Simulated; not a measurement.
# C2HGeO: results and run times by method

C2HGeO has 5 atoms, and is taken here with a charge of −1 and with spin multiplicity 1. A run at the r²SCAN-D4/def2-SVPD level (109 basis functions) needed 1.6 s, on 2 threads of an Arm Neoverse V1.

Neighbour distances: Ge–O 1.96 Å, Ge–C 2.04 Å, C–O 1.34 Å, C–C 1.25 Å. No bond of normal length joins C2GeO and H, which come within 1.95 Å. Single points, computed with an electronic-structure code. Each one ran with 2 threads of an Arm Neoverse V1.
- r²SCAN-D4 (def2-SVPD, 109 functions; no search from other starts): 1.6 s; energy −2228.49125 hartree
- HF (STO-3G, 34 functions): 0.14 s; energy −2200.64198 hartree

No cost ratio is given, since the runs differ in settings.

The r²SCAN-D4/def2-SVPD run was launched with `dft run input.yaml --threads 2 --pin off --max-ram 4350MiB --events-out events.jsonl --progress --plain --runs-dir runs`.

Each time is the wall time of a single run on a host shared with other jobs, which makes it rough. The program was a development build of December 2026, and later builds may differ in speed. Unless noted, its times include a search for a lower state from other starts. The results hold for the settings shown, and need not be converged.
